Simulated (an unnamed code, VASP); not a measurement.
# How long does r²SCAN take for ZnC?

The system is a crystal of composition ZnC. A run at the r²SCAN level (2 atoms, 9×9×9 k mesh) needed 23 s in VASP, with 1 MPI rank on an Intel Xeon.

Starting cell: 2 atoms, space group Pm-3m, edges of 2.759 Å, angles of 90°, 10.50 Å³ per atom. Relaxation of cell and atoms, computed with the unnamed code. Further output: fields on a grid. Settings: plane waves to 420 eV with PAW; a 20×20×20 k mesh; no spin polarisation; PBE. Result: relaxed volume 10.46 Å³/atom, no gap.

Another cell: 2 atoms, space group Pm-3m, edges of 2.740 Å, angles of 90°, 10.29 Å³ per atom. Single point, computed with VASP 6.6.1. Settings: plane waves to 660 eV with PAW (C, Zn); a 9×9×9 k mesh; no spin polarisation. r²SCAN took 23 s with 1 MPI rank on an Intel Xeon. Result: no gap, pressure −1.1 GPa.

The time of r²SCAN includes a first step with PBE, which took 6.6 s.

Each step of the r²SCAN run was launched with `mpirun -np 1 vasp_std > vasp.out`.

Times are wall-clock times, each measured once on a shared host, where other jobs can slow it. The unnamed code was a development build of December 2026. The results hold for the settings shown, and need not be converged.
